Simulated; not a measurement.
# Timings for Li16Nb15GeO47: PBE, HSE06 and more

The system is a supercell of composition Li16Nb15GeO47 with a charge of −1 per cell. A run at the HSE06 level (79 atoms, 1×1×1 k mesh) finished in 73 s, on 8 threads of an Arm Neoverse V2, building on an earlier run. Every run below took under five minutes.

Cell: 79 atoms, edges of 11.101 Å, angles of 55.7°, 11.04 Å³ per atom. Single points with forces, run with an electronic-structure code. Settings: no spin polarisation. Hardware for each run: 8 threads of an Arm Neoverse V2.

| Method | Basis | k mesh | Gap (eV) | Largest force (eV/Å) | Wall time | Notes |
| --- | --- | --- | --- | --- | --- | --- |
| PBE | PAW (an earlier set), 420 eV | 2×2×2 shifted | 2.21 | 0.180 | 40 s | started from an earlier run; also populations and analysis of states |
| r²SCAN | PAW (an earlier set), 500 eV | 1×1×1 | 2.45 | 0.448 | 11 s |  |
| HSE06 | PAW (an earlier set), 420 eV | 1×1×1 | 3.18 | 0.914 | 73 s | started from an earlier run; also populations and analysis of states |

No ratio to PBE is drawn for r²SCAN or HSE06, since the runs differ in settings.

The HSE06 run was launched with `dft run input.yaml --threads 8 --pin off --max-ram 18841MiB --backend cpu --events-out ev --progress --plain --runs-dir out`.

Times are wall-clock times, each measured once on a shared host, where other jobs can slow it. The times of the program are those of a development build of December 2026. Gaps lie between the cell's highest filled and lowest empty level on the k mesh. The 1×1×1 mesh is coarse, and a denser one would cost more. Results belong to these settings; their convergence is not shown here.
